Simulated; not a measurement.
# How long does RPA@HSE06 take for C4H4F2?

C4H4F2 has 10 atoms, and is taken here with a charge of +1 and with spin multiplicity 2. A run at the RPA@HSE06/cc-pVTZ-DK level (236 basis functions) needed 50 s, on 4 threads of an Intel Xeon Platinum 8488C (Sapphire Rapids). Every run below took under a minute.

Neighbour distances: C–F 1.37 Å, C–C 1.33 to 1.55 Å, C–H 1.08 to 1.09 Å. Single points, run with an electronic-structure code. Settings: unrestricted. Hardware for each run: 4 threads of an Intel Xeon Platinum 8488C (Sapphire Rapids).
- PBE0-DH (def2-mTZVP, 126 functions; 6 frozen orbitals): 3.2 s; energy −353.77208 hartree
- RPA@HSE06 (cc-pVTZ-DK, 236 functions; 6 frozen orbitals): 50 s; energy −354.18188 hartree, correlation energy −1.60018 hartree

No cost ratio is given, since the runs differ in settings.

The RPA@HSE06/cc-pVTZ-DK run was launched with `dft run in.yaml --threads 4 --pin off --events-out ev --progress --plain --max-ram 10444MiB`.

Each time is the wall time of a single run on a host shared with other jobs, which makes it rough. The times of the program are those of a development build of December 2026. Unless noted, its times include a search for a lower state from other starts. The results hold for the settings shown, and need not be converged.
